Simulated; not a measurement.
# How long does CCSD(T) take for SiN2?

SiN2 has 3 atoms, and is taken here with a charge of +1 and with spin multiplicity 4, which need not be its ground state. A run at the CCSD(T)/def2-QZVPP level (184 basis functions) took 61 s, on 4 threads of an Arm Neoverse N1.

Neighbour distances: Si–N 1.74 Å, N–N 1.14 Å. Single points, computed with an electronic-structure code.

| Method | Basis | Energy (hartree) | Correlation energy (hartree) | Wall time | Hardware | Notes |
| --- | --- | --- | --- | --- | --- | --- |
| LDA | cc-pVDZ (46 functions) | −396.47996 | – | 0.30 s | 1 thread, Intel Xeon 6975P-C (Granite Rapids) | unrestricted |
| PBE | cc-pVDZ (46 functions) | −398.26376 | – | 0.54 s | 1 thread, Intel Xeon 6975P-C (Granite Rapids) | unrestricted |
| r²SCAN | cc-pVDZ (46 functions) | −398.45000 | – | 1.2 s | 1 thread, Intel Xeon 6975P-C (Granite Rapids) | unrestricted |
| HF | cc-pVDZ (46 functions) | −397.43831 | – | 0.48 s | 1 thread, Intel Xeon 6975P-C (Granite Rapids) | unrestricted |
| B3LYP | cc-pVDZ (46 functions) | −398.53077 | – | 0.69 s | 1 thread, Intel Xeon 6975P-C (Granite Rapids) | unrestricted |
| PBE0 | cc-pVDZ (46 functions) | −398.27726 | – | 0.69 s | 1 thread, Intel Xeon 6975P-C (Granite Rapids) | unrestricted |
| ωB97M-V | cc-pVDZ (46 functions) | −398.46736 | – | 2.3 s | 1 thread, Intel Xeon 6975P-C (Granite Rapids) | unrestricted |
| PBE-QIDH | cc-pVDZ (46 functions) | −398.13851 | – | 1.3 s | 1 thread, Intel Xeon 6975P-C (Granite Rapids) | 7 frozen orbitals; unrestricted |
| MP2 | cc-pVDZ (46 functions) | −397.78695 | −0.36206 | 1.5 s | 1 thread, Intel Xeon 6975P-C (Granite Rapids) | no frozen orbitals; restricted open-shell; also forces |
| RPA@PBE | cc-pVDZ (46 functions) | −397.93836 | −0.55310 | 0.96 s | 1 thread, Intel Xeon 6975P-C (Granite Rapids) | 7 frozen orbitals; unrestricted |
| CCSD(T) | cc-pVDZ (46 functions) | −397.79843 | −0.36013 | 3.2 s | 1 thread, Intel Xeon 6975P-C (Granite Rapids) | 7 frozen orbitals; unrestricted |
| CCSD(T) | def2-TZVPP (104 functions) | −397.91317 | −0.43285 | 9.0 s | 1 × NVIDIA H100 + 2 threads, AMD EPYC 7R13 (Zen 3) | 7 frozen orbitals; unrestricted |
| CCSD(T) | def2-QZVPP (184 functions) | −397.95134 | −0.45821 | 61 s | 4 threads, Arm Neoverse N1 | 7 frozen orbitals; unrestricted |
| CCSDT(Q) | cc-pVDZ (46 functions) | −397.80207 | −0.36376 | 23 s | 1 thread, Intel Xeon 6975P-C (Granite Rapids) | 7 frozen orbitals; unrestricted |

No ratio to PBE/cc-pVDZ is drawn for the higher levels, because of different hardware or settings or searches for a lower state. ⟨S²⟩ of the unrestricted determinant reaches 4.04, against 3.75 for a pure spin state. CCSDT(Q)/cc-pVDZ lies 3.64 millihartree below CCSD(T)/cc-pVDZ. The T1 diagnostic reaches 0.055, so coupled cluster is less dependable here than usual.

The CCSD(T)/def2-QZVPP run was launched with `dft run in.yaml --threads 4 --pin off --events-out ev --progress --plain --max-ram 9574MiB`.

Times are wall-clock times, each measured once on a shared host, where other jobs can slow it. Other jobs may have used the GPU too. The program was a development build of December 2026, and later builds may differ in speed. Unless noted, its times include a search for a lower state from other starts. The results hold for the settings shown, and need not be converged.
